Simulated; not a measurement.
# Si2NH5 at 6 levels of theory: results, times and hardware

Si2NH5 has 8 atoms, and is taken here as neutral and with spin multiplicity 1. A run at the CCSD(T)/def2-TZVPP level (185 basis functions) took 33 s, on 2 threads of an Arm Neoverse V1. Every run below took under a minute.

Neighbour distances: Si–Si 2.30 Å, Si–N 1.85 to 2.02 Å, Si–H 1.49 to 1.53 Å, N–H 1.01 Å. Single points, run with an electronic-structure code. Settings: def2-TZVPP (185 functions). Each one ran with 2 threads of an Arm Neoverse V1.

| Method | Energy (hartree) | Correlation energy (hartree) | HOMO–LUMO gap (eV) | Wall time | Notes |
| --- | --- | --- | --- | --- | --- |
| PBE-D4 | −636.39452 | – | – | 2.2 s |  |
| r²SCAN-D4 | −636.67068 | – | – | 4.8 s |  |
| B3LYP-D4 | −636.81214 | – | – | 3.2 s |  |
| PBE0-D4 | −636.45200 | – | 5.27 | 3.2 s |  |
| ωB97M-V | −636.68536 | – | – | 10 s |  |
| CCSD(T) | −635.75171 | −0.52156 | – | 33 s | 11 frozen orbitals |

At the same numerical settings on the same kind of machine, r²SCAN-D4 took about 2.2 times as long as PBE-D4, ωB97M-V about 4.5 times and CCSD(T) about 15 times.

The CCSD(T) run was launched with `dft run in.yaml --threads 2 --pin off --events-out ev --progress --plain --max-ram 4352MiB`.

Times are wall-clock times, each measured once on a host shared with other jobs, which makes it rough. The program was a development build of December 2026, and later builds may differ in speed. Unless noted, its times include a search for a lower state from other starts. The results hold for the settings shown, and need not be converged.
